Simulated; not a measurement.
The cost of calculations on Cd8S8

The system is an interface cell of composition Cd8S8. A run at the HSE06 level (16 atoms, 6×6×1 k mesh) took 97 s, on 4 threads of an Intel Xeon 6975P-C (Granite Rapids). Every run below took under five minutes.

Cell: 16 atoms, edges of 4.191, 4.191 and 27.371 Å, angles of 90°, 90° and 120°. Single points, computed with an electronic-structure code. Settings: plane waves to 420 eV with PAW (an earlier set); no spin polarisation. Each one ran with 4 threads of an Intel Xeon 6975P-C (Granite Rapids).

Method      k mesh  Gap (eV)  Wall time  Notes
PBE-D3(BJ)  9×9×1   1.05      8.3 s      also forces
HSE06       6×6×1   2.06      97 s

No ratio is drawn from the two times, since the runs differ in settings.

Another structure of this composition, at the start: 16 atoms, edges of 4.138, 4.138 and 27.029 Å, angles of 90°, 90° and 120°. Relaxation of the atoms and part of the cell, run with an electronic-structure code. Further output: fields on a grid. Settings: plane waves to 500 eV with PAW (an earlier set); a 9×9×2 k mesh; no spin polarisation. r²SCAN+rVV10 took 1.7 min on 4 threads of an Intel Xeon 6975P-C (Granite Rapids). Result: gap 1.53 eV.

The HSE06 run was launched with:
    dft run input.yaml --threads 4 --pin off --max-ram 10240MiB --backend cpu --events-out ev --progress --plain --runs-dir out

Times are wall-clock times, each measured once on a shared host, where other jobs can slow it. The program was a development build of December 2026, and later builds may differ in speed. Gaps lie between the cell's highest filled and lowest empty level on the k mesh. The results hold for the settings shown, and need not be converged.
